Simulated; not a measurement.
# Timings for CHBeGeO: HF and r²SCAN

CHBeGeO has 5 atoms, and is taken here with a charge of +1 and with spin multiplicity 1. A run at the r²SCAN-D4/def2-SVP level (74 basis functions) took 1.9 s, on 2 threads of an Intel Xeon at 2.5 GHz (Skylake/Cascade Lake).

Neighbour distances include: Ge–O 2.06 Å, Ge–C 2.06 Å, Be–Ge 2.59 Å, C–O 1.22 Å. Single points, computed with an electronic-structure code. Hardware for each run: 2 threads of an Intel Xeon at 2.5 GHz (Skylake/Cascade Lake).
- r²SCAN-D4 (def2-SVP, 74 functions; no search from other starts): 1.9 s; energy −2204.81852 hartree
- HF (STO-3G, 34 functions): 0.43 s; energy −2177.71751 hartree

No ratio is drawn from the two times, since the runs differ in settings.

The r²SCAN-D4/def2-SVP run was launched with `dft run input.yaml --threads 2 --pin off --max-ram 4350MiB --events-out events.jsonl --progress --plain --runs-dir runs`.

Times are wall-clock times, each measured once on a host shared with other jobs, which makes it rough. The times of the program are those of a development build of December 2026. Unless noted, its times include a search for a lower state from other starts. The results hold for the settings shown, and need not be converged.
